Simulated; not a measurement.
# Timings for C9H18CuN3: PBE, B3LYP and more

C9H18CuN3 has 31 atoms, and is taken here with a charge of −1 and with spin multiplicity 2. A run at the B3LYP-D4/def2-TZVP level (525 basis functions) took 7.0 s, on one NVIDIA H100 GPU and 2 threads of an AMD EPYC 7R13 (Zen 3), building on an earlier run. Every run below took under ten seconds.

Neighbour distances include: Cu–N 2.05 Å, Cu–C 1.79 to 2.45 Å, C–N 1.19 to 1.44 Å, C–C 1.51 to 1.54 Å. Single points, run with an electronic-structure code. Settings: def2-TZVP (525 functions); unrestricted; no search from other starts; density fitting. Hardware for each run: one NVIDIA H100 GPU and 2 threads of an AMD EPYC 7R13 (Zen 3).
- PBE-D4 (started from an earlier run): 4.5 s; energy −2157.85797 hartree
- B3LYP-D4 (started from an earlier run): 7.0 s; energy −2158.84272 hartree
- PBE0-D4: 8.0 s; energy −2157.88145 hartree

No ratio to PBE-D4 is drawn for B3LYP-D4 or PBE0-D4, because of different settings or a start from an earlier run. The highest filled level lies above zero in at least one run, where the extra charge is then held only by the finite basis.

The B3LYP-D4 run was launched with `dft run in.yaml --threads 2 --pin off --events-out ev --progress --plain --max-ram 32768MiB --backend cuda --devices 0, --max-vram 18GiB`.

Each time is the wall time of a single run on a host shared with other jobs, which makes it rough. Other jobs may have used the GPU too. The times of the program are those of a development build of December 2026. The results hold for the settings shown, and need not be converged.
